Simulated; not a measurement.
# How long does CCSD(T) take for C2H11B2NSi?

C2H11B2NSi (SMILES BN([SiH3])B(C)C) has 17 atoms, and is taken here as neutral and with spin multiplicity 1. A run at the CCSD(T)/def2-SVP level (143 basis functions) finished in 19 s, on 4 threads of an Arm Neoverse V2. Every run below took under a minute.

Neighbour distances include: Si–N 1.79 Å, B–N 1.43 to 1.47 Å, B–C 1.58 to 1.59 Å, Si–H 1.49 Å. Single points, run with an electronic-structure code. Hardware for each run: 4 threads of an Arm Neoverse V2.
- MP2 (def2-TZVPP, 351 functions; 10 frozen orbitals): 7.5 s; energy −475.96073 hartree, correlation energy −0.89331 hartree
- CCSD(T) (def2-SVP, 143 functions; 10 frozen orbitals): 19 s; energy −475.59282 hartree, correlation energy −0.83136 hartree

No ratio is drawn from the two times, since the runs differ in settings.

Another geometry was used too. Neighbour distances include: Si–N 1.77 Å, B–N 1.41 to 1.44 Å, B–C 1.58 Å, Si–H 1.46 to 1.47 Å. Single point, computed with an electronic-structure code. Settings: def2-SVP (143 functions); no search from other starts. r²SCAN-D4 took 1.6 s on 4 threads of an Arm Neoverse V2. Result: energy −476.47909 hartree.

The CCSD(T)/def2-SVP run was launched with `dft run input.yaml --threads 4 --pin off --max-ram 7830MiB --events-out events.jsonl --progress --plain --runs-dir runs`.

Times are wall-clock times, each measured once on a shared host, where other jobs can slow it. The program was a development build of December 2026, and later builds may differ in speed. Unless noted, its times include a search for a lower state from other starts. The results hold for the settings shown, and need not be converged.
